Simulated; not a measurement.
# The cost of calculations on Ba3BAs3

The system is a crystal of composition Ba3BAs3. A relaxation of cell and atoms at the r²SCAN+rVV10 level (7 atoms, 4×4×4 k mesh) took 57 s, on 4 threads of an Arm Neoverse V1. Every run below took under ten minutes.

Starting cell: 7 atoms, space group R3m, edges of 6.648 Å, angles of 110.6°, 30.95 Å³ per atom. Relaxation of cell and atoms, run with an electronic-structure code. Settings: plane waves to 500 eV with PAW; a 4×4×4 k mesh; no spin polarisation. r²SCAN+rVV10 took 57 s on 4 threads of an Arm Neoverse V1. Result: relaxed volume 31.56 Å³/atom, gap 0.50 eV.

Starting cell: 7 atoms, space group P1, edges of 6.698, 6.495 and 6.594 Å, angles of 109.5°, 112.4° and 109.8°, 30.21 Å³ per atom. Relaxation of cell and atoms, computed with an electronic-structure code. Settings: plane waves to 420 eV with PAW; a 4×4×4 k mesh; no spin polarisation. PBEsol took 5.3 min on 4 threads of an Arm Neoverse V1. Result: relaxed volume 30.67 Å³/atom, gap 0.27 eV.

The r²SCAN+rVV10 run was launched with `dft run input.yaml --threads 4 --pin off --max-ram 4608MiB --backend cpu --events-out ev --progress --plain --runs-dir out`.

Each time is the wall time of a single run on a host shared with other jobs, which makes it rough. The program was a development build of December 2026, and later builds may differ in speed. Gaps are read on the k mesh, which can miss the band edges. The results hold for the settings shown, and need not be converged.
